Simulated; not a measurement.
# AlSiH3O2: results and run times by method

AlSiH3O2 (SMILES [OH][AlH][Si]=[OH+]) has 7 atoms, and is taken here with a charge of +1 and with spin multiplicity 2. A run at the r²SCAN-D4/def2-SVP level (79 basis functions) finished in 2.8 s, on 2 threads of an Arm Neoverse V1. Every run below took under ten seconds.

Neighbour distances include: Al–Si 2.48 Å, Si–O 1.58 Å, Al–O 1.63 Å, Al–H 1.53 Å. Single points, computed with an electronic-structure code. Settings: unrestricted. Hardware for each run: 2 threads of an Arm Neoverse V1.

| Method | Basis | Energy (hartree) | Wall time | Notes |
| --- | --- | --- | --- | --- |
| r²SCAN-D4 | def2-SVP (79 functions) | −683.51976 | 2.8 s | no search from other starts |
| HF | STO-3G (31 functions) | −673.88289 | 0.16 s |  |

No ratio is drawn from the two times, since the runs differ in settings.

The r²SCAN-D4/def2-SVP run was launched with `dft run input.yaml --threads 2 --pin off --max-ram 4350MiB --events-out events.jsonl --progress --plain --runs-dir runs`.

Each time is the wall time of a single run on a host shared with other jobs, which makes it rough. The times of the program are those of a development build of December 2026. Unless noted, its times include a search for a lower state from other starts. Results belong to these settings; their convergence is not shown here.
